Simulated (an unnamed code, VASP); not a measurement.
# How long does G₀W₀@PBE take for AgCl?

The system is a crystal of composition AgCl. A run at the G₀W₀@PBE level (4 atoms, 6×6×2 k mesh) finished in 17 min in VASP, with 1 MPI rank on an Intel Xeon.

Cell: 4 atoms, space group P6_3/mmc, edges of 4.005, 4.005 and 6.201 Å, angles of 90°, 90° and 120°, 21.53 Å³ per atom. Single points, computed with VASP 6.6.1. Settings: no spin polarisation.

| Method | Basis | k mesh | Gap (eV) | Pressure (GPa) | Wall time | Hardware | Notes |
| --- | --- | --- | --- | --- | --- | --- | --- |
| LDA | PAW (Ag, Cl), 520 eV | 6×6×4 | 0.64 | −5.5 | 50 s | 1 MPI rank, Intel Xeon Platinum 8259CL (Cascade Lake) | also forces, stress and fields on a grid |
| PBE | PAW (Ag, Cl), 520 eV | 6×6×4 | 0.91 | 1.5 | 60 s | 1 MPI rank, Intel Xeon Platinum 8488C (Sapphire Rapids) | also forces, stress and fields on a grid |
| r²SCAN | PAW (Ag, Cl), 520 eV | 6×6×4 | 1.43 | −0.1 | 3.4 min | 1 MPI rank, Intel Xeon Platinum 8259CL (Cascade Lake) | also forces, stress and fields on a grid |
| HSE06 | PAW (Ag, Cl), 400 eV | 6×6×2 | 2.37 | 0.9 | 25 min | 1 MPI rank, Intel Xeon | also forces and stress |
| G₀W₀@PBE | PAW (Ag_GW, Cl_GW), 500 eV | 6×6×2 | 1.90 | – | 17 min | 1 MPI rank, Intel Xeon | 132 bands; screening to 100 eV; PRECFOCK = Fast |
| G₀W₀@PBEsol | PAW (Ag_GW, Cl_GW), 500 eV | 6×6×2 | 2.08 | – | 15 min | 1 MPI rank, Intel Xeon | 132 bands; screening to 60 eV; PRECFOCK = Fast |
| G₀W₀@r²SCAN | PAW (Ag_GW, Cl_GW), 500 eV | 3×3×2 | 2.73 | – | 4.9 min | 1 MPI rank, AMD EPYC (Zen 5) | 48 bands; screening to 100 eV; PRECFOCK = Fast |

At the same numerical settings on the same kind of machine, r²SCAN took about 4.1 times as long as LDA. No ratio to LDA is drawn for the other higher levels, since the runs differ in hardware and settings. The gap is 0.52 eV wider with r²SCAN than with PBE. The 1.90 eV of G₀W₀@PBE is a quasiparticle gap; its starting point has 0.91 eV. The times of r²SCAN and HSE06 include a first step with PBE, which took 30 s and 12 s. Of the 4.9 min for G₀W₀@r²SCAN, the GW step itself took 54 s.

Starting cell: 4 atoms, space group P6_3/mmc, edges of 4.429, 4.429 and 5.659 Å, angles of 90°, 90° and 120°, 24.03 Å³ per atom. Relaxation of cell and atoms, computed with the unnamed code. Settings: plane waves to 500 eV with PAW; a 6×6×4 k mesh; no spin polarisation; r²SCAN+rVV10. Result: relaxed volume 24.69 Å³/atom, gap 1.69 eV.

Each step of the G₀W₀@PBE run was launched with `mpirun -np 1 vasp_std > vasp.out`.

Each time is the wall time of a single run on a host shared with other jobs, which makes it rough. The unnamed code was a development build of December 2026. Gaps are read on the k mesh, which can miss the band edges. The results hold for the settings shown, and need not be converged.
